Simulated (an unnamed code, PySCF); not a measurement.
# The cost of calculations on C5H8O

C5H8O (SMILES CC(=O)C1CC1) has 14 atoms, and is taken here as neutral and with spin multiplicity 1. A run at the CCSD(T)/def2-TZVPP level (298 basis functions) took 9.8 min in the unnamed code, on 4 threads of an Intel Xeon Platinum 8488C (Sapphire Rapids).

Neighbour distances: C–O 1.21 Å, C–C 1.48 to 1.51 Å, C–H 1.08 to 1.09 Å. Single points, computed with the unnamed code. Each one ran with 4 threads of an Intel Xeon Platinum 8488C (Sapphire Rapids).

| Method | Basis | Energy (hartree) | Correlation energy (hartree) | HOMO–LUMO gap (eV) | Dipole (D) | Wall time | Notes |
| --- | --- | --- | --- | --- | --- | --- | --- |
| LDA | def2-TZVPP (298 functions) | −268.28379 | – | 4.09 | – | 1.9 s |  |
| BLYP-D4 | def2-TZVPP (298 functions) | −270.55777 | – | 4.20 | – | 2.8 s |  |
| B97M-V | def2-TZVPP (298 functions) | −270.63788 | – | 4.99 | – | 8.5 s |  |
| r²SCAN-D4 | def2-TZVPP (298 functions) | −270.49641 | – | 4.70 | 2.88 | 5.5 s | also forces |
| HSE06-D4 | def2-TZVPP (298 functions) | −270.32405 | – | 6.08 | – | 4.5 s |  |
| PBE0-D4 | def2-TZVPP (298 functions) | −270.34008 | – | 6.88 | – | 4.0 s |  |
| r²SCAN0-D4 | def2-TZVPP (298 functions) | −270.46656 | – | 7.23 | – | 5.5 s |  |
| PBE-QIDH | def2-TZVPP (298 functions) | −270.29080 | – | – | – | 8.5 s | 6 frozen orbitals |
| MP2 | def2-QZVPP (582 functions) | −270.08262 | −1.13199 | – | – | 37 s | 6 frozen orbitals |
| RPA@PBE | def2-TZVPP (298 functions) | −270.59255 | −1.71401 | – | – | 7.0 s | 6 frozen orbitals |
| CCSD(T) | def2-TZVPP (298 functions) | −270.08646 | −1.14797 | – | – | 9.8 min | 6 frozen orbitals |

On like hardware and at like settings, PBE-QIDH/def2-TZVPP took about 4.6 times as long as LDA/def2-TZVPP, RPA@PBE/def2-TZVPP about 3.8 times and CCSD(T)/def2-TZVPP about 320 times. No ratio to LDA/def2-TZVPP is drawn for r²SCAN-D4/def2-TZVPP or MP2/def2-QZVPP, since the runs differ in settings.

Another geometry was used too. Neighbour distances: C–O 1.21 Å, C–C 1.48 to 1.52 Å, C–H 1.08 to 1.09 Å. Single points, run with PySCF 2.14.0. Settings: def2-TZVPD (297 functions); density fitting. Hardware for each run: 2 threads of an Arm Neoverse V2.

| Method | Energy (hartree) | HOMO–LUMO gap (eV) | Dipole (D) |
| --- | --- | --- | --- |
| PBE | −270.30440 | 4.10 | 2.87 |
| r²SCAN | −270.49167 | 4.64 | 2.94 |
| HF | −268.93617 | 12.99 | 3.26 |
| B3LYP | −270.65460 | 6.30 | 2.98 |

The CCSD(T)/def2-TZVPP run was launched with `dft run in.yaml --threads 4 --pin off --events-out ev --progress --plain --max-ram 10444MiB`.

Times are wall-clock times, each measured once on a host shared with other jobs, which makes it rough. The times of the unnamed code are those of a development build of December 2026. Unless noted, its times include a search for a lower state from other starts. Results belong to these settings; their convergence is not shown here.
